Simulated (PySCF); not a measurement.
# Timings for C6H8N2: CAM-B3LYP and PBE0

C6H8N2 (SMILES N#CCC#CCCN) has 16 atoms, and is taken here as neutral and with spin multiplicity 1. A TDDFT calculation at the PBE0/def2-SVPD level (224 basis functions) finished in 30 s in PySCF, on 1 thread of an Arm Neoverse V2.

Neighbour distances: C–N 1.14 to 1.45 Å, C–C 1.20 to 1.53 Å, N–H 1.01 to 1.02 Å, C–H 1.09 to 1.10 Å. TDDFT calculation with polarisability, run with PySCF 2.14.0 (with in-house routines). Settings: def2-SVPD (224 functions); density fitting. PBE0 (6 singlets and 2 triplets) took 30 s on 1 thread of an Arm Neoverse V2. Result: lowest singlet excitation 6.37 eV, HOMO–LUMO gap 7.51 eV.

Another geometry was used too. Neighbour distances: C–N 1.16 to 1.45 Å, C–C 1.21 to 1.53 Å, N–H 1.02 Å, C–H 1.10 to 1.11 Å. TDDFT calculation with polarisability, run with PySCF 2.14.0 (with in-house routines). Settings: def2-SVPD (224 functions); density fitting; continuum solvent, dimethylsulfoxide. CAM-B3LYP (6 singlets) took 1.7 min on 1 thread of an Intel Xeon at 2.5 GHz. Result: lowest singlet excitation 6.40 eV, HOMO–LUMO gap 9.72 eV.

Times are wall-clock times, each measured once on a host shared with other jobs, which makes it rough. Results belong to these settings; their convergence is not shown here.
